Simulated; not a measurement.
# How long does HSE06 take for MnGe64?

The system is a supercell of composition MnGe64 with a charge of +3 per cell. A run at the HSE06 level (65 atoms, 1×1×1 shifted k mesh) took 2.5 min, on one NVIDIA GB300 GPU and 8 threads of an Arm Neoverse V2. Every run below took under five minutes.

Cell: 65 atoms, edges of 11.351 Å, angles of 90°, 22.50 Å³ per atom. Single point with forces, populations and analysis of states, run with an electronic-structure code. Settings: plane waves to 420 eV with PAW; a 1×1×1 shifted k mesh; spin-polarised; symmetry off. HSE06 took 2.5 min on one NVIDIA GB300 GPU and 8 threads of an Arm Neoverse V2. Result: largest force 0.494 eV/Å.

At one k point in this cell, the results of HSE06 may be off.

Starting cell: 65 atoms, edges of 11.351 Å, angles of 90°, 22.50 Å³ per atom. Its atoms' positions may differ from those above. Relaxation of the atoms, computed with an electronic-structure code. Further output: populations. Settings: plane waves to 420 eV with PAW; a 1×1×1 shifted k mesh; no spin polarisation; symmetry off. PBEsol took 5.1 s on one NVIDIA GB200 GPU and 8 threads of an Arm Neoverse V2. Result: gap 0.02 eV.

The HSE06 run was launched with `dft run in.yaml --threads 8 --pin off --max-ram 118750MiB --runs-dir r --events-out ev --progress --plain --backend cuda --devices 0,`.

Each time is the wall time of a single run on a shared host, where other jobs can slow it. Other jobs may have used the GPU too. The times of the program are those of a development build of December 2026. With spin, its times can include a search for a lower state. Gaps lie between the cell's highest filled and lowest empty level on the k mesh. Results belong to these settings; their convergence is not shown here.
